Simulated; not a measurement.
# What PBE and HSE06 cost for MgZn15O16

The system is a supercell of composition MgZn15O16 with a charge of −1 per cell. A run at the HSE06 level (32 atoms, 1×1×1 shifted k mesh) needed 81 s, on 8 threads of an Intel Xeon Platinum 8375C (Ice Lake), building on an earlier run. Every run below took under five minutes.

Cell: 32 atoms, edges of 6.560, 6.560 and 10.588 Å, angles of 90°, 90° and 120°, 12.33 Å³ per atom. Single points with forces, computed with an electronic-structure code. Settings: a 1×1×1 shifted k mesh; spin-polarised; total moment held. Each one ran with 8 threads of an Intel Xeon Platinum 8375C (Ice Lake).

| Method | Basis | Gap (eV) | Largest force (eV/Å) | Net moment (μB) | Wall time | Notes |
| --- | --- | --- | --- | --- | --- | --- |
| LDA | PAW (an earlier set), 420 eV | 0.07 | 0.223 | 1.00 | 6.9 s |  |
| PBE | PAW (an earlier set), 550 eV | 0.10 | 0.019 | 1.00 | 9.5 s |  |
| r²SCAN | PAW (an earlier set), 500 eV | 0.12 | 0.091 | 1.00 | 14 s |  |
| HSE06 | PAW (an earlier set), 420 eV | 0.56 | 0.051 | 1.00 | 81 s | started from an earlier run; also populations, field gradients and analysis of states |

No ratio to PBE is drawn for r²SCAN or HSE06, since the runs differ in settings. From LDA to HSE06 the gap goes from 0.07 to 0.56 eV. At one k point in this cell, the results of HSE06 may be off.

The HSE06 run was launched with `dft run input.yaml --threads 8 --pin off --max-ram 19783MiB --backend cpu --events-out ev --progress --plain --runs-dir out`.

Times are wall-clock times, each measured once on a shared host, where other jobs can slow it. The times of the program are those of a development build of December 2026. With spin, its times can include a search for a lower state. Gaps lie between the cell's highest filled and lowest empty level on the k mesh. The 1×1×1 mesh is coarse, and a denser one would cost more. The results hold for the settings shown, and need not be converged.
